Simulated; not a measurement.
# Timings for CaPbI4: PBE, HSE06 and more

The system is a crystal of composition CaPbI4. A run at the HSE06 level (6 atoms, 4×4×2 k mesh) took 2.1 min, on 4 threads of an Arm Neoverse V1. Every run below took under five minutes.

Cell: 6 atoms, space group C2/m, edges of 8.305, 8.305 and 7.891 Å, angles of 118°, 118° and 31.5°, 41.39 Å³ per atom. Single points with forces and stress, run with an electronic-structure code. Settings: no spin polarisation. Each run used 4 threads of an Arm Neoverse V1.

| Method | Basis | k mesh | Gap (eV) | Pressure (GPa) | Largest force (eV/Å) | Wall time | Notes |
| --- | --- | --- | --- | --- | --- | --- | --- |
| PBE | PAW, 420 eV | 4×4×4 | 2.70 | 1.1 | 0.050 | 5.3 s |  |
| r²SCAN | PAW, 500 eV | 6×6×4 | 3.09 | 0.7 | 0.013 | 30 s | also bands on a path |
| HSE06 | PAW, 420 eV | 4×4×2 | 3.41 | 0.7 | 0.061 | 2.1 min |  |
| PBE0 | PAW, 420 eV | 4×4×2 | 4.07 | 0.7 | 0.060 | 4.2 min | also bands on a path and fields on a grid |

No ratio to PBE is drawn for r²SCAN, HSE06 or PBE0, since the runs differ in settings.

Starting cell: 6 atoms, space group C2/m, edges of 8.251, 8.251 and 7.863 Å, angles of 118.1°, 118.1° and 31.6°, 40.76 Å³ per atom. Relaxations of cell and atoms, run with an electronic-structure code. Settings: a 6×6×4 k mesh; no spin polarisation. Each run used 4 threads of an Arm Neoverse V1.

| Method | Basis | Relaxed volume (Å³/atom) | Gap (eV) | Wall time |
| --- | --- | --- | --- | --- |
| PBE-D4 | PAW, 420 eV | 40.58 | 2.67 | 33 s |
| r²SCAN+rVV10 | PAW, 500 eV | 41.39 | 3.05 | 2.5 min |

No cost ratio is given, since the runs differ in settings.

The HSE06 run was launched with `dft run input.yaml --threads 4 --pin off --max-ram 4608MiB --backend cpu --events-out ev --progress --plain --runs-dir out`.

Each time is the wall time of a single run on a shared host, where other jobs can slow it. The program was a development build of December 2026, and later builds may differ in speed. Gaps are read on the k mesh, which can miss the band edges. Results belong to these settings; their convergence is not shown here.
